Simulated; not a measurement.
# The cost of calculations on BSiHF4

BSiHF4 (SMILES FB(F)[SiH](F)F) has 7 atoms, and is taken here as neutral and with spin multiplicity 1. A run at the MP2/def2-TZVPP level (211 basis functions) finished in 17 s, on 1 thread of an AMD EPYC (Zen 3). Every run below took under a minute.

Neighbour distances: Si–F 1.62 Å, B–Si 2.03 Å, B–F 1.32 Å, Si–H 1.48 Å. Single points, run with an electronic-structure code. Hardware for each run: 1 thread of an AMD EPYC (Zen 3).
- PBE0 (def2-TZVPD, 249 functions; also forces): 32 s; energy −714.22301 hartree, HOMO–LUMO gap 7.51 eV, dipole 1.41 D
- MP2 (def2-TZVPP, 211 functions; 10 frozen orbitals): 17 s; energy −713.60926 hartree, correlation energy −1.19742 hartree
- CCSD(T) (def2-SVP, 93 functions; 10 frozen orbitals): 31 s; energy −712.69931 hartree, correlation energy −0.94131 hartree

No ratio to PBE0/def2-TZVPD is drawn for MP2/def2-TZVPP or CCSD(T)/def2-SVP, since the runs differ in settings.

Another geometry was used too. Neighbour distances: Si–F 1.60 to 1.61 Å, B–Si 1.98 Å, B–F 1.31 to 1.32 Å, Si–H 1.45 Å. Single point, run with an electronic-structure code. Settings: def2-SVP (93 functions); no search from other starts. r²SCAN-D4 took 5.1 s on 1 thread of an AMD EPYC (Zen 3). Result: energy −713.90502 hartree, HOMO–LUMO gap 5.82 eV.

The MP2/def2-TZVPP run was launched with `dft run input.yaml --threads 1 --pin off --max-ram 2610MiB --events-out events.jsonl --progress --plain --runs-dir runs`.

Each time is the wall time of a single run on a host shared with other jobs, which makes it rough. The program was a development build of December 2026, and later builds may differ in speed. Unless noted, its times include a search for a lower state from other starts. The results hold for the settings shown, and need not be converged.
